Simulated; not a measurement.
# What r²SCAN50 and RPA@HF cost for C2H8FNSi

C2H8FNSi has 13 atoms, and is taken here with a charge of +1 and with spin multiplicity 2. A run at the RPA@HF/cc-pVDZ level (114 basis functions) finished in 1.6 s, on 4 threads of an Arm Neoverse V2.

Neighbour distances include: Si–F 1.61 Å, Si–N 1.70 Å, C–N 1.44 Å, Si–H 1.48 Å. Single point with forces, computed with an electronic-structure code. Settings: def2-TZVPP (278 functions); restricted open-shell. r²SCAN50-D4 took 16 s on 4 threads of an Arm Neoverse V2. Result: energy −524.76878 hartree.

Another geometry was used too. Neighbour distances include: Si–F 1.68 Å, Si–N 1.76 Å, C–N 1.40 to 1.41 Å, Si–H 1.48 to 1.58 Å. The geometry need not be a minimum. Single point, computed with an electronic-structure code. Settings: cc-pVDZ (114 functions); restricted open-shell. RPA@HF (9 frozen orbitals) took 1.6 s on 4 threads of an Arm Neoverse V2. Result: energy −523.73146 hartree, correlation energy −0.84852 hartree.

The RPA@HF/cc-pVDZ run was launched with `dft run in.yaml --threads 4 --pin off --events-out ev --progress --plain --max-ram 10444MiB`.

Times are wall-clock times, each measured once on a shared host, where other jobs can slow it. The times of the program are those of a development build of December 2026. Unless noted, its times include a search for a lower state from other starts. The results hold for the settings shown, and need not be converged.
